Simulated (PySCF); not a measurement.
The cost of calculations on C4H6FGeOP

C4H6FGeOP (SMILES Fc1cco[c]1[GeH2][PH2]) has 14 atoms, and is taken here as neutral and with spin multiplicity 1. An NMR calculation at the PBE0/pcSseg-1 level (197 basis functions) needed 51 s in PySCF, on 1 thread of an Arm Neoverse N1. Every run below took under a minute.

Neighbour distances include: Ge–P 2.30 Å, Ge–C 1.94 Å, C–F 1.34 Å, C–O 1.34 to 1.35 Å. NMR calculations, run with PySCF 2.14.0 (with in-house routines). Settings: pcSseg-1 (197 functions); density fitting. Each one ran with 1 thread of an Arm Neoverse N1.

Method  Mean C shielding (ppm)  Mean H shielding (ppm)  HOMO–LUMO gap (eV)  Wall time  Notes
revPBE  42.8                    27.25                   4.44                37 s       continuum solvent, acetone
PBE0    42.9                    27.33                   6.31                51 s       also field gradients

No cost ratio is given, since the runs differ in settings.

Times are wall-clock times, each measured once on a shared host, where other jobs can slow it. The results hold for the settings shown, and need not be converged.
